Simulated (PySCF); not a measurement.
# Timings for CH3BrGaN: PBE, B3LYP and more

CH3BrGaN (SMILES C#[N+][GaH2-][Br]) has 7 atoms, and is taken here as neutral and with spin multiplicity 1. An NMR calculation at the B3LYP/pcSseg-2 level (240 basis functions) needed 31 s in PySCF, on 1 thread of an Arm Neoverse V1.

Neighbour distances include: Ga–Br 2.34 Å, Ga–N 2.18 Å, C–N 1.15 Å, Ga–H 1.56 Å. NMR calculations, run with PySCF 2.14.0 (with in-house routines). Settings: pcSseg-2 (240 functions); density fitting. Each one ran with 1 thread of an Arm Neoverse V1.
- LDA: 32 s; mean C shielding 61.7 ppm, mean H shielding 25.79 ppm, HOMO–LUMO gap 3.29 eV
- PBE: 36 s; mean C shielding 67.0 ppm, mean H shielding 26.43 ppm, HOMO–LUMO gap 3.40 eV
- B3LYP: 31 s; mean C shielding 65.7 ppm, mean H shielding 26.80 ppm, HOMO–LUMO gap 5.16 eV
- B97-2: 30 s; mean C shielding 70.3 ppm, mean H shielding 26.84 ppm, HOMO–LUMO gap 5.37 eV
- PBE0: 30 s; mean C shielding 68.0 ppm, mean H shielding 26.69 ppm, HOMO–LUMO gap 5.70 eV

With matching settings and hardware, PBE0 took about 0.84 times as long as PBE. A ratio under one can come from fewer iterations or a quieter host.

Times are wall-clock times, each measured once on a shared host, where other jobs can slow it. Results belong to these settings; their convergence is not shown here.
